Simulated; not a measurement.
# C11H21N: results and run times by method

C11H21N (SMILES [C-]#[N+]CCCCCCCCCC) has 33 atoms, and is taken here as neutral and with spin multiplicity 3, which need not be its ground state. A run at the PBE0-D4/def2-SVP level (273 basis functions) took 33 s, on 4 threads of an Arm Neoverse V2. Every run below took under a minute.

Neighbour distances: C–N 1.19 to 1.42 Å, C–C 1.53 to 1.54 Å, C–H 1.11 Å. Single points, run with an electronic-structure code. Settings: def2-SVP (273 functions); unrestricted; no search from other starts. Hardware for each run: 4 threads of an Arm Neoverse V2.

| Method | Energy (hartree) | Wall time | Notes |
| --- | --- | --- | --- |
| PBE-D4 | −485.32167 | 24 s | started from an earlier run |
| PBE0-D4 | −485.40691 | 33 s |  |

No cost ratio is given, since the runs differ in settings.

The PBE0-D4 run was launched with `dft run in.yaml --threads 4 --pin off --events-out ev --progress --plain --max-ram 6963MiB`.

Each time is the wall time of a single run on a host shared with other jobs, which makes it rough. The times of the program are those of a development build of December 2026. The results hold for the settings shown, and need not be converged.
